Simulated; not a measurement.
Timings for CH2S2: PBE, CCSD(T) and more

CH2S2 has 5 atoms, and is taken here as neutral and with spin multiplicity 1. A run at the CCSD(T)/def2-TZVPP level (143 basis functions) finished in 12 s, on 2 threads of an Arm Neoverse V2. Every run below took under a minute.

Neighbour distances: S–S 1.90 Å, C–S 1.58 Å, S–H 1.37 Å, C–H 1.10 Å. Single points, computed with an electronic-structure code. Settings: def2-TZVPP (143 functions). Each one ran with 2 threads of an Arm Neoverse V2.

Method     Energy (hartree)  Correlation energy (hartree)  HOMO–LUMO gap (eV)  Wall time  Notes
PBE-D4     −835.20413        –                             –                   1.1 s
r²SCAN-D4  −835.50954        –                             –                   2.7 s
B3LYP-D4   −835.62317        –                             –                   1.6 s
PBE0-D4    −835.25829        –                             4.70                1.4 s
ωB97M-V    −835.51318        –                             –                   5.0 s
CCSD(T)    −834.54214        −0.58068                      –                   12 s       11 frozen orbitals

At the same numerical settings on the same kind of machine, r²SCAN-D4 took about 2.3 times as long as PBE-D4, ωB97M-V about 4.4 times and CCSD(T) about 10 times.

The CCSD(T) run was launched with:
    dft run in.yaml --threads 2 --pin off --events-out ev --progress --plain --max-ram 4352MiB

Each time is the wall time of a single run on a shared host, where other jobs can slow it. The program was a development build of December 2026, and later builds may differ in speed. Unless noted, its times include a search for a lower state from other starts. Results belong to these settings; their convergence is not shown here.
